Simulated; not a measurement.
Timings for CH2Cl2GaN: LDA, CCSD(T) and more

CH2Cl2GaN (SMILES C=[N][Ga]([Cl])[Cl]) has 7 atoms, and is taken here as neutral and with spin multiplicity 1. A run at the CCSD(T)/def2-TZVPP level (222 basis functions) took 53 s, on 4 threads of an Intel Xeon Platinum 8581C (Emerald Rapids).

Neighbour distances: Ga–Cl 2.12 to 2.14 Å, Ga–N 1.86 Å, C–N 1.26 Å, C–H 1.10 Å. Single points, run with an electronic-structure code. Each run used 4 threads of an Intel Xeon Platinum 8581C (Emerald Rapids).

Method      Basis                       Energy (hartree)  Correlation energy (hartree)  HOMO–LUMO gap (eV)  Dipole (D)  Wall time  Notes
LDA         def2-TZVPP (222 functions)  −2932.67142       –                             3.13                –           0.70 s
BLYP-D4     def2-TZVPP (222 functions)  −2939.52772       –                             3.30                –           1.0 s
B97M-V      def2-TZVPP (222 functions)  −2938.86170       –                             3.87                –           3.7 s
r²SCAN-D4   def2-TZVPP (222 functions)  −2939.35576       –                             3.73                2.28        2.2 s      also forces
HSE06-D4    def2-TZVPP (222 functions)  −2938.79578       –                             4.81                –           2.2 s
PBE0-D4     def2-TZVPP (222 functions)  −2938.81646       –                             5.59                –           1.8 s
r²SCAN0-D4  def2-TZVPP (222 functions)  −2939.30948       –                             5.88                –           2.9 s
B2PLYP      def2-TZVPP (222 functions)  −2938.78058       –                             –                   –           2.9 s      21 frozen orbitals
MP2         def2-QZVPP (403 functions)  −2937.22661       −1.25457                      –                   –           11 s       21 frozen orbitals
RPA@PBE     def2-TZVPP (222 functions)  −2937.32475       −1.49974                      –                   –           2.2 s      21 frozen orbitals
CCSD(T)     def2-TZVPP (222 functions)  −2936.92594       −1.02339                      –                   –           53 s       21 frozen orbitals

On like hardware and at like settings, B2PLYP/def2-TZVPP took about 2.9 times as long as BLYP-D4/def2-TZVPP, RPA@PBE/def2-TZVPP about 2.2 times and CCSD(T)/def2-TZVPP about 53 times. No ratio to BLYP-D4/def2-TZVPP is drawn for r²SCAN-D4/def2-TZVPP or MP2/def2-QZVPP, since the runs differ in settings.

The CCSD(T)/def2-TZVPP run was launched with:
    dft run in.yaml --threads 4 --pin off --events-out ev --progress --plain --max-ram 10444MiB

Times are wall-clock times, each measured once on a host shared with other jobs, which makes it rough. The program was a development build of December 2026, and later builds may differ in speed. Unless noted, its times include a search for a lower state from other starts. The results hold for the settings shown, and need not be converged.
